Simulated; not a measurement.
# Timings for C5H5F2NO: HF and r²SCAN

C5H5F2NO (SMILES N#CC1C(F)OC1CF) has 14 atoms, and is taken here as neutral and with spin multiplicity 1. A run at the r²SCAN-D4/def2-SVP level (151 basis functions) finished in 1.9 s, on 4 threads of an Arm Neoverse V2. Every run below took under ten seconds.

Neighbour distances include: C–F 1.36 to 1.37 Å, C–O 1.40 to 1.43 Å, C–N 1.14 Å, C–C 1.44 to 1.55 Å. Single points, computed with an electronic-structure code. Each one ran with 4 threads of an Arm Neoverse V2.

| Method | Basis | Energy (hartree) | Wall time | Notes |
| --- | --- | --- | --- | --- |
| r²SCAN-D4 | def2-SVP (151 functions) | −522.47742 | 1.9 s | no search from other starts |
| HF | STO-3G (50 functions) | −513.55970 | 0.20 s |  |

No ratio is drawn from the two times, since the runs differ in settings.

The r²SCAN-D4/def2-SVP run was launched with `dft run input.yaml --threads 4 --pin off --max-ram 7830MiB --events-out events.jsonl --progress --plain --runs-dir runs`.

Each time is the wall time of a single run on a host shared with other jobs, which makes it rough. The program was a development build of December 2026, and later builds may differ in speed. Unless noted, its times include a search for a lower state from other starts. Results belong to these settings; their convergence is not shown here.
